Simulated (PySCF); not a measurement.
# Ra2OF2: results and run times by method

Ra2OF2 has 5 atoms, and is taken here as neutral and with spin multiplicity 1. A run at the ωB97X level (122 basis functions) took 6.9 s in PySCF, on 2 threads of an Arm Neoverse V1, building on an earlier run. Every run below took under ten seconds.

Neighbour distances: Ra–Ra 4.68 Å, Ra–F 2.33 Å, Ra–O 2.36 Å. Single points with forces, run with PySCF 2.14.0. Settings: Ra CRENBL with ECP78, O def2-SVP, F def2-SVP (122 functions); density fitting; started from an earlier run. Hardware for each run: 2 threads of an Arm Neoverse V1.

| Method | Energy (hartree) | HOMO–LUMO gap (eV) | Dipole (D) | Wall time |
| --- | --- | --- | --- | --- |
| BLYP | −322.94990 | 1.99 | 10.79 | 5.2 s |
| M06-L | −322.97920 | 2.62 | 11.75 | 7.4 s |
| HF | −321.15846 | 8.32 | 13.26 | 3.6 s |
| ωB97X | −322.96418 | 7.36 | 12.06 | 6.9 s |

No ratio to BLYP is drawn for M06-L or ωB97X, because of a start from an earlier run.

The ωB97X run was launched with `OMP_NUM_THREADS=2 python run.py`.

Each time is the wall time of a single run on a host shared with other jobs, which makes it rough. Results belong to these settings; their convergence is not shown here.
